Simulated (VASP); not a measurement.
The cost of calculations on Sn4Se3S

The system is a periodic cell of composition Sn4Se3S. A run at the r²SCAN level (8 atoms, 6×6×4 k mesh) took 37 min in VASP, with 1 MPI rank on an AMD EPYC (Zen 5).

Cell: 8 atoms, space group P1, edges of 4.447, 6.308 and 8.405 Å, angles of 70.5°, 90° and 89.9°, 27.78 Å³ per atom. Single points with forces and stress, computed with VASP 6.6.1. Settings: no spin polarisation.

Method  Basis                      k mesh  Gap (eV)  Pressure (GPa)  Largest force (eV/Å)  Wall time  Hardware
PBE     PAW (S, Se, Sn_d), 500 eV  9×9×6   0.76      0.0             0.020                 27 min     1 MPI rank, Intel Xeon (Emerald Rapids)
r²SCAN  PAW (S, Se, Sn_d), 550 eV  6×6×4   0.89      −1.1            0.229                 37 min     1 MPI rank, AMD EPYC (Zen 5)

No cost ratio is given, since the runs differ in hardware and settings. The time of r²SCAN includes a first step with PBE, which took 8.8 min.

Each step of the r²SCAN run was launched with:
    mpirun -np 1 vasp_std > vasp.out

Each time is the wall time of a single run on a host shared with other jobs, which makes it rough. Gaps are read on the k mesh, which can miss the band edges. Results belong to these settings; their convergence is not shown here.
